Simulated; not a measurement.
# SiN2H2ClF at 2 levels of theory: results, times and hardware

SiN2H2ClF (SMILES F[Si]1(Cl)NN1) has 7 atoms, and is taken here as neutral and with spin multiplicity 3, which need not be its ground state. A run at the PBE0/def2-TZVPD level (221 basis functions) needed 2.8 min, on 1 thread of an Intel Xeon at 2.5 GHz (Skylake/Cascade Lake). Every run below took under five minutes.

Neighbour distances include: Si–Cl 2.02 Å, Si–F 1.61 Å, Si–N 1.70 Å, N–N 1.60 Å. Single point, run with an electronic-structure code. Settings: def2-TZVPD (221 functions); unrestricted. PBE0 took 2.8 min on 1 thread of an Intel Xeon at 2.5 GHz (Skylake/Cascade Lake). Result: energy −959.74575 hartree.

Another geometry was used too. Neighbour distances include: Si–Cl 1.97 Å, Si–F 1.60 Å, Si–N 1.72 Å, N–N 1.52 Å. Single point, run with an electronic-structure code. Settings: def2-SVP (88 functions); unrestricted; no search from other starts. r²SCAN-D4 took 14 s on 1 thread of an Intel Xeon at 2.5 GHz (Skylake/Cascade Lake). Result: energy −959.54715 hartree.

The PBE0/def2-TZVPD run was launched with `dft run input.yaml --threads 1 --pin off --max-ram 2610MiB --events-out events.jsonl --progress --plain --runs-dir runs`.

Times are wall-clock times, each measured once on a host shared with other jobs, which makes it rough. The program was a development build of December 2026, and later builds may differ in speed. Unless noted, its times include a search for a lower state from other starts. The results hold for the settings shown, and need not be converged.
